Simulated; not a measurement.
# C2H4F2N2 at 4 levels of theory: results, times and hardware

C2H4F2N2 (SMILES FC#CF.NN) has 10 atoms, and is taken here as neutral and with spin multiplicity 1. A run at the RPA@PBE/cc-pVTZ level (236 basis functions) needed 23 s, on 1 thread of an Intel Xeon at 2.5 GHz (Skylake/Cascade Lake).

Neighbour distances: C–F 1.29 to 1.30 Å, N–N 1.42 Å, C–C 1.21 Å, N–H 1.02 Å. No bond of normal length joins N2H4 and C2F2, which come within 2.39 Å. Single points, run with an electronic-structure code. Settings: cc-pVTZ (236 functions). Hardware for each run: 1 thread of an Intel Xeon at 2.5 GHz (Skylake/Cascade Lake).

| Method | Energy (hartree) | Correlation energy (hartree) | Wall time | Notes |
| --- | --- | --- | --- | --- |
| BHLYP-D3(BJ)-ATM | −387.56669 | – | 14 s |  |
| LC-ωPBE | −387.51853 | – | 12 s |  |
| B2PLYP | −387.50050 | – | 29 s | 6 frozen orbitals |
| RPA@PBE | −387.61259 | −1.91651 | 23 s | 6 frozen orbitals |

On like hardware and at like settings, B2PLYP took about 2.1 times as long as BHLYP-D3(BJ)-ATM. No ratio to BHLYP-D3(BJ)-ATM is drawn for RPA@PBE, since the runs differ in settings.

The RPA@PBE run was launched with `dft run input.yaml --threads 1 --pin off --max-ram 2610MiB --events-out events.jsonl --progress --plain --runs-dir runs`.

Times are wall-clock times, each measured once on a shared host, where other jobs can slow it. The program was a development build of December 2026, and later builds may differ in speed. Unless noted, its times include a search for a lower state from other starts. The results hold for the settings shown, and need not be converged.
